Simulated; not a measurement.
# CH2OSe at 2 levels of theory: results, times and hardware

CH2OSe has 5 atoms, and is taken here with a charge of −1 and with spin multiplicity 2. A run at the PBE0/def2-TZVPD level (152 basis functions) finished in 7.5 s, on 2 threads of an Arm Neoverse V1.

Neighbour distances: C–Se 1.93 Å, C–O 1.19 Å, Se–H 1.47 Å, C–H 1.11 Å. Single point, run with an electronic-structure code. Settings: def2-TZVPD (152 functions); unrestricted; no search from other starts. PBE0 took 7.5 s on 2 threads of an Arm Neoverse V1. Result: energy −2515.68491 hartree.

Another geometry was used too. Neighbour distances: C–Se 1.92 Å, C–O 1.20 Å, Se–H 1.49 Å, C–H 1.10 Å. The geometry need not be a minimum. Single point with forces, computed with an electronic-structure code. Settings: aug-pcseg-2 (197 functions); unrestricted. SVWN5 took 23 s on 2 threads of an Arm Neoverse N1. Result: energy −2511.87855 hartree.

The PBE0/def2-TZVPD run was launched with `dft run input.yaml --threads 2 --pin off --max-ram 4350MiB --events-out events.jsonl --progress --plain --runs-dir runs`.

Each time is the wall time of a single run on a host shared with other jobs, which makes it rough. The times of the program are those of a development build of December 2026. Unless noted, its times include a search for a lower state from other starts. Results belong to these settings; their convergence is not shown here.
